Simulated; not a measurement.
# C50H42S10: results and run times by method

C50H42S10 has 102 atoms, and is taken here with a charge of +1 and with spin multiplicity 2. A run at the PBE0-D4/def2-SVP level (1090 basis functions) took 20 s, on one NVIDIA H100 GPU and 11 threads of an AMD EPYC 7R13 (Zen 3). Every run below took under a minute.

Neighbour distances: C–S 1.73 to 1.76 Å, C–C 1.38 to 1.50 Å, C–H 1.10 to 1.11 Å. Single points, run with an electronic-structure code. Settings: def2-SVP (1090 functions); unrestricted; no search from other starts; density fitting. Each one ran with one NVIDIA H100 GPU and 11 threads of an AMD EPYC 7R13 (Zen 3).
- PBE-D4 (started from an earlier run): 13 s; energy −5905.79875 hartree
- LC-ωPBE (started from an earlier run): 39 s; energy −5907.11952 hartree
- PBE0-D4: 20 s; energy −5906.25532 hartree

No ratio to PBE-D4 is drawn for LC-ωPBE or PBE0-D4, because of different settings or a start from an earlier run. ⟨S²⟩ of the unrestricted determinant reaches 1.07, against 0.75 for a pure spin state.

The PBE0-D4 run was launched with `dft run in.yaml --threads 11 --pin off --events-out ev --progress --plain --max-ram 174080MiB --backend cuda --devices 0, --max-vram 75GiB`.

Times are wall-clock times, each measured once on a shared host, where other jobs can slow it. The times of the program are those of a development build of December 2026. Results belong to these settings; their convergence is not shown here.
